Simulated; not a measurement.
MgH: results and run times by method

MgH has 2 atoms, and is taken here with a charge of +1 and with spin multiplicity 3, which need not be its ground state. A run at the full CI/cc-pVQZ level (89 basis functions) took 2.0 s, on 1 thread of an AMD EPYC 9B45 (Zen 5). Every run below took under ten seconds.

Neighbour distances: Mg–H 1.74 Å. Single points, computed with an electronic-structure code. Hardware for each run: 1 thread of an AMD EPYC 9B45 (Zen 5).

Method               Basis                     Energy (hartree)  Correlation energy (hartree)  Wall time  Notes
PBE                  cc-pVQZ (89 functions)    −200.13477        –                             0.57 s     unrestricted
revPBE               cc-pVQZ (89 functions)    −200.22036        –                             0.57 s     unrestricted
r²SCAN               cc-pVQZ (89 functions)    −200.23718        –                             0.90 s     unrestricted; also forces
HF                   cc-pVQZ (89 functions)    −199.83411        –                             0.15 s     unrestricted
B3LYP                cc-pVQZ (89 functions)    −200.28077        –                             0.57 s     unrestricted
PBE0                 cc-pVQZ (89 functions)    −200.15681        –                             0.60 s     unrestricted; also forces
r²SCANh              cc-pVQZ (89 functions)    −200.23525        –                             0.81 s     unrestricted
B2PLYP               cc-pVQZ (89 functions)    −200.14746        –                             0.72 s     5 frozen orbitals; unrestricted
RPA@PBE              cc-pVQZ (89 functions)    −199.87356        −0.04504                      0.69 s     5 frozen orbitals; unrestricted
FIC-NEVPT4(SD)(6,6)  def2-SVPD (29 functions)  −199.76023        –                             0.78 s     frozen core; restricted open-shell
CCSD(T)              cc-pVQZ (89 functions)    −199.83576        −0.00164                      3.4 s      5 frozen orbitals; unrestricted; also forces
full CI              cc-pVQZ (89 functions)    −199.83569        –                             2.0 s      5 frozen orbitals; restricted open-shell

No ratio to PBE/cc-pVQZ is drawn for the higher levels, because of different settings or searches for a lower state.

The full CI/cc-pVQZ run was launched with:
    dft run in.yaml --threads 1 --pin off --events-out ev --progress --plain --max-ram 2393MiB

Each time is the wall time of a single run on a host shared with other jobs, which makes it rough. The times of the program are those of a development build of December 2026. Unless noted, its times include a search for a lower state from other starts. Results belong to these settings; their convergence is not shown here.
